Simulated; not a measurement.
# How long does PBE0 take for K3Au3Sb2?

The system is a crystal of composition K3Au3Sb2. A run at the PBE0 level (8 atoms, 4×4×4 k mesh) finished in 8.2 min, on 2 threads of an Arm Neoverse N1. Every run below took under ten minutes.

Starting cell: 8 atoms, space group R-3m, edges of 8.016 Å, angles of 45.5°, 29.83 Å³ per atom. Relaxations of cell and atoms, computed with an electronic-structure code. Settings: a 6×6×6 k mesh; no spin polarisation.

| Method | Basis | Relaxed volume (Å³/atom) | Gap (eV) | Wall time | Hardware |
| --- | --- | --- | --- | --- | --- |
| PBE | PAW, 420 eV | 31.52 | 1.08 | 47 s | 4 threads, Arm Neoverse V1 |
| r²SCAN | PAW (an earlier set), 500 eV | 30.50 | 1.25 | 7.0 min | 2 threads, Arm Neoverse N1 |

No ratio is drawn from the two times, since the runs differ in hardware and settings.

Another cell: 8 atoms, space group R-3m, edges of 8.075 Å, angles of 45.5°, 30.50 Å³ per atom. Single point with forces, stress, DOS, Bader charges, populations and fields on a grid, computed with an electronic-structure code. Settings: plane waves to 420 eV with PAW (an earlier set); a 4×4×4 k mesh; no spin polarisation. PBE0 took 8.2 min on 2 threads of an Arm Neoverse N1. Result: gap 2.06 eV, pressure 0.5 GPa, largest force 0.093 eV/Å.

The PBE0 run was launched with `dft run input.yaml --threads 2 --pin off --max-ram 5632MiB --backend cpu --events-out ev --progress --plain --runs-dir out`.

Each time is the wall time of a single run on a shared host, where other jobs can slow it. The program was a development build of December 2026, and later builds may differ in speed. Gaps are read on the k mesh, which can miss the band edges. The results hold for the settings shown, and need not be converged.
